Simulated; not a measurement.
# The cost of calculations on Li2ZrO3

The system is a crystal of composition Li2ZrO3. A run at the HSE06 level (6 atoms, 6×6×6 k mesh) needed 16 min, on 1 thread of an Intel Xeon 6975P-C (Granite Rapids).

Cell: 6 atoms, space group Cmmm, edges of 5.242, 5.242 and 3.241 Å, angles of 90°, 90° and 132.4°, 10.96 Å³ per atom. Single points, run with an electronic-structure code. Settings: plane waves to 420 eV with PAW; no spin polarisation. Hardware for each run: 1 thread of an Intel Xeon 6975P-C (Granite Rapids).
- PBE (6×6×8 mesh; started from an earlier run; also analysis of states): 3.0 s; gap 3.57 eV
- PBEsol (6×6×8 mesh; also forces, stress, bands on a path, DOS, Bader charges, populations and fields on a grid): 44 s; gap 3.49 eV, pressure −4.1 GPa, largest force 0.247 eV/Å
- HSE06 (6×6×6 mesh; also forces, stress, bands on a path, DOS, populations and fields on a grid): 16 min; gap 5.11 eV, pressure −4.3 GPa, largest force 0.351 eV/Å

No ratio to PBE is drawn for HSE06, since the runs differ in settings.

The HSE06 run was launched with `dft run input.yaml --threads 1 --pin off --max-ram 2560MiB --backend cpu --events-out ev --progress --plain --runs-dir out`.

Times are wall-clock times, each measured once on a host shared with other jobs, which makes it rough. The program was a development build of December 2026, and later builds may differ in speed. Gaps are read on the k mesh, which can miss the band edges. Results belong to these settings; their convergence is not shown here.
